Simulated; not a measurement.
# Timings for CHCaClMg: r²SCAN, CCSD(T) and more

CHCaClMg has 5 atoms, and is taken here as neutral and with spin multiplicity 1. A run at the CCSD(T)/def2-TZVPP level (155 basis functions) needed 93 s, on 2 threads of an Intel Xeon at 2.5 GHz (Skylake/Cascade Lake). Every run below took under five minutes.

Neighbour distances include: Ca–Mg 3.05 Å, Mg–Cl 2.19 Å, Ca–C 2.25 Å, Mg–C 2.14 Å. Single points, run with an electronic-structure code. Each run used 2 threads of an Intel Xeon at 2.5 GHz (Skylake/Cascade Lake).
- r²SCAN-D4 (def2-SVP, 79 functions; no search from other starts): 2.7 s; energy −1376.08863 hartree
- HF (STO-3G, 37 functions): 0.53 s; energy −1359.60078 hartree

No ratio is drawn from the two times, since the runs differ in settings.

Another geometry was used too. Neighbour distances include: Ca–Mg 3.60 Å, Mg–Cl 2.24 Å, Ca–C 2.17 Å, Mg–C 2.04 Å. Single point, run with an electronic-structure code. Settings: def2-TZVPP (155 functions). CCSD(T) (12 frozen orbitals) took 93 s on 2 threads of an Intel Xeon at 2.5 GHz (Skylake/Cascade Lake). Result: energy −1375.14604 hartree, correlation energy −0.85254 hartree.

Another geometry was used too. Neighbour distances include: Ca–Mg 3.94 Å, Mg–Cl 2.23 Å, Ca–C 2.29 Å, Mg–C 2.07 Å. Single point, computed with an electronic-structure code. Settings: def2-TZVPD (163 functions). PBE0 took 34 s on 2 threads of an Intel Xeon at 2.5 GHz (Skylake/Cascade Lake). Result: energy −1376.07529 hartree.

The CCSD(T)/def2-TZVPP run was launched with `dft run input.yaml --threads 2 --pin off --max-ram 4350MiB --events-out events.jsonl --progress --plain --runs-dir runs`.

Times are wall-clock times, each measured once on a host shared with other jobs, which makes it rough. The program was a development build of December 2026, and later builds may differ in speed. Unless noted, its times include a search for a lower state from other starts. The results hold for the settings shown, and need not be converged.
